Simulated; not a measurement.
# What PBE and r²SCAN cost for PdGe6

The system is a crystal of composition PdGe6. A run at the r²SCAN level (7 atoms, 12×12×4 k mesh) took 30 s, on 1 thread of an Intel Xeon 6975P-C (Granite Rapids).

Cell: 7 atoms, space group P-3m1, edges of 4.188, 4.188 and 10.608 Å, angles of 90°, 90° and 120°, 23.02 Å³ per atom. Single points with forces and stress, run with an electronic-structure code. Settings: no spin polarisation. Each one ran with 1 thread of an Intel Xeon 6975P-C (Granite Rapids).
- PBE (plane waves to 420 eV with PAW; 6×6×2 mesh): 4.1 s; no gap, pressure 0.2 GPa, largest force 0.150 eV/Å
- r²SCAN (plane waves to 500 eV with PAW; 12×12×4 mesh): 30 s; no gap, pressure −2.9 GPa, largest force 0.085 eV/Å

No ratio is drawn from the two times, since the runs differ in settings.

The r²SCAN run was launched with `dft run input.yaml --threads 1 --pin off --max-ram 2560MiB --backend cpu --events-out ev --progress --plain --runs-dir out`.

Times are wall-clock times, each measured once on a shared host, where other jobs can slow it. The program was a development build of December 2026, and later builds may differ in speed. The results hold for the settings shown, and need not be converged.
